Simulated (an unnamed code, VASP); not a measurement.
# The cost of calculations on InAsN2

The system is a crystal of composition InAsN2. A relaxation of cell and atoms at the r²SCAN+rVV10 level (8 atoms, 8×8×8 k mesh) took 86 s in the unnamed code, on 4 threads of an Arm Neoverse V1.

Starting cell: 8 atoms, space group I-42d, edges of 6.257 Å, angles of 135.1°, 135.1° and 65.4°, 15.05 Å³ per atom. Relaxation of cell and atoms, computed with the unnamed code. Settings: plane waves to 500 eV with PAW; an 8×8×8 k mesh; no spin polarisation. r²SCAN+rVV10 took 86 s on 4 threads of an Arm Neoverse V1. Result: relaxed volume 15.03 Å³/atom, no gap.

The cell is the same as at the start above. Single point with forces and stress, computed with VASP 6.6.1. Settings: plane waves to 600 eV with PAW (As, In_d, N); a 6×6×6 k mesh; no spin polarisation; PBEsol. Result: no gap, pressure 0.2 GPa, largest force 0.006 eV/Å.

The r²SCAN+rVV10 run was launched with `dft run input.yaml --threads 4 --pin off --max-ram 4608MiB --backend cpu --events-out ev --progress --plain --runs-dir out`.

Each time is the wall time of a single run on a shared host, where other jobs can slow it. The unnamed code was a development build of December 2026, and later builds may differ in speed. Results belong to these settings; their convergence is not shown here.
